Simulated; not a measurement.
# The cost of calculations on Li20H20

Li20H20 has 40 atoms, and is taken here with a charge of +1 and with spin multiplicity 2. A run at the PBE0-D4/def2-TZVP level (400 basis functions) finished in 4.6 min, on 4 threads of an AMD EPYC 7R43 (Zen 3). Every run below took under five minutes.

Neighbour distances: Li–Li 2.54 to 2.76 Å, Li–H 1.80 to 1.98 Å. Single points, computed with an electronic-structure code. Settings: unrestricted; no search from other starts. Each run used 4 threads of an AMD EPYC 7R43 (Zen 3).

| Method | Basis | Energy (hartree) | Wall time | Notes |
| --- | --- | --- | --- | --- |
| PBE-D4 | def2-TZVP (400 functions) | −162.17782 | 40 s | started from an earlier run |
| SVWN5 | def2-mTZVPP (320 functions) | −159.74075 | 19 s | also forces |
| PBE0-D4 | def2-TZVP (400 functions) | −162.28066 | 4.6 min |  |

No ratio to PBE-D4/def2-TZVP is drawn for PBE0-D4/def2-TZVP, since the runs differ in settings.

The PBE0-D4/def2-TZVP run was launched with `dft run in.yaml --threads 4 --pin off --events-out ev --progress --plain --max-ram 6963MiB`.

Times are wall-clock times, each measured once on a shared host, where other jobs can slow it. The program was a development build of December 2026, and later builds may differ in speed. Results belong to these settings; their convergence is not shown here.
